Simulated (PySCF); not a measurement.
# C5H8BNO3Si: results and run times by method

C5H8BNO3Si (SMILES [O-][n+]1cccc([SiH3])c1B(O)O) has 19 atoms, and is taken here as neutral and with spin multiplicity 1. A run at the PBE0/def2-SVP level (198 basis functions) needed 18 s in PySCF, on 1 thread of an Arm Neoverse V1. Every run below took under a minute.

Neighbour distances include: Si–C 1.90 Å, N–O 1.27 Å, C–N 1.35 to 1.36 Å, B–O 1.34 to 1.36 Å. NMR calculation with field gradients and fields on a grid, computed with PySCF 2.14.0 (with in-house routines). Settings: 6-31G* (174 functions); density fitting. B97-2 took 43 s on 1 thread of an Arm Neoverse V1. Result: mean C shielding 66.7 ppm, mean H shielding 26.28 ppm, HOMO–LUMO gap 4.85 eV.

The geometry is the same as above. Single point, run with PySCF 2.14.0 (with in-house routines). Settings: def2-SVP (198 functions); density fitting. PBE0 took 18 s on 1 thread of an Arm Neoverse V1. Result: energy −789.03691 hartree, HOMO–LUMO gap 5.05 eV, dipole 2.07 D.

Each time is the wall time of a single run on a shared host, where other jobs can slow it. The results hold for the settings shown, and need not be converged.
